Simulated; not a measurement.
# Rb2F: results and run times by method

Rb2F has 3 atoms, and is taken here as neutral and with spin multiplicity 2. A run at the CCSD(T)/def2-TZVPD level (106 basis functions) needed 7.0 s, on 4 threads of an Arm Neoverse V2, building on an earlier run.

Neighbour distances: Rb–Rb 4.35 Å, Rb–F 2.49 Å. Single points, run with an electronic-structure code. Settings: unrestricted; core potential; started from an earlier run. Hardware for each run: 4 threads of an Arm Neoverse V2.

| Method | Basis | Energy (hartree) | Correlation energy (hartree) | Dipole (D) | Wall time | Notes |
| --- | --- | --- | --- | --- | --- | --- |
| PBE-D4 | def2-TZVP (97 functions) | −148.05636 | – | – | 1.1 s | no search from other starts |
| B97M-V | def2-TZVP (97 functions) | −148.15214 | – | – | 6.0 s | no search from other starts |
| r²SCAN-D4 | def2-TZVP (97 functions) | −148.13731 | – | – | 2.6 s | no search from other starts |
| HF | def2-TZVP (97 functions) | −147.16040 | – | – | 0.30 s | no search from other starts |
| B3LYP-D4 | def2-TZVP (97 functions) | −148.18151 | – | – | 1.6 s | no search from other starts |
| PBE0-D4 | def2-TZVP (97 functions) | −148.05120 | – | 0.92 | 3.7 s | also forces |
| PBE-QIDH | def2-TZVP (97 functions) | −147.90332 | – | – | 1.5 s | 1 frozen orbital; no search from other starts |
| MP2 | def2-TZVP (97 functions) | −147.56907 | −0.40867 | – | 0.40 s | 1 frozen orbital; no search from other starts |
| RPA@PBE | def2-TZVP (97 functions) | −147.76876 | −0.63307 | – | 1.6 s | 1 frozen orbital; no search from other starts |
| CCSD(T) | def2-TZVPD (106 functions) | −147.60111 | −0.43906 | – | 7.0 s | 1 frozen orbital; no search from other starts |

No ratio to PBE-D4/def2-TZVP is drawn for the higher levels, because of different settings or a start from an earlier run.

The CCSD(T)/def2-TZVPD run was launched with `dft run in.yaml --threads 4 --pin off --events-out ev --progress --plain --max-ram 3916MiB`.

Times are wall-clock times, each measured once on a shared host, where other jobs can slow it. The times of the program are those of a development build of December 2026. Unless noted, its times include a search for a lower state from other starts. Results belong to these settings; their convergence is not shown here.
